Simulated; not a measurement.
# SiH3S2O at 6 levels of theory: results, times and hardware

SiH3S2O has 7 atoms, and is taken here with a charge of +1 and with spin multiplicity 1. A run at the CCSD(T)/def2-TZVPP level (199 basis functions) needed 58 s, on 2 threads of an Arm Neoverse V2. Every run below took under a minute.

Neighbour distances: Si–S 2.04 Å, S–O 1.65 to 1.69 Å, S–H 1.35 Å, Si–H 1.47 Å. Single points, computed with an electronic-structure code. Settings: def2-TZVPP (199 functions). Each one ran with 2 threads of an Arm Neoverse V2.
- PBE-D4: 2.0 s; energy −1162.06458 hartree
- r²SCAN-D4: 4.7 s; energy −1162.50077 hartree
- B3LYP-D4: 2.5 s; energy −1162.68513 hartree
- PBE0-D4: 3.1 s; energy −1162.14159 hartree, HOMO–LUMO gap 3.46 eV
- ωB97M-V: 9.5 s; energy −1162.53186 hartree
- CCSD(T) (16 frozen orbitals): 58 s; energy −1161.09471 hartree, correlation energy −0.76191 hartree

With matching settings and hardware, r²SCAN-D4 took about 2.4 times as long as PBE-D4, ωB97M-V about 4.8 times and CCSD(T) about 29 times.

The CCSD(T) run was launched with `dft run in.yaml --threads 2 --pin off --events-out ev --progress --plain --max-ram 4352MiB`.

Times are wall-clock times, each measured once on a host shared with other jobs, which makes it rough. The program was a development build of December 2026, and later builds may differ in speed. Unless noted, its times include a search for a lower state from other starts. The results hold for the settings shown, and need not be converged.
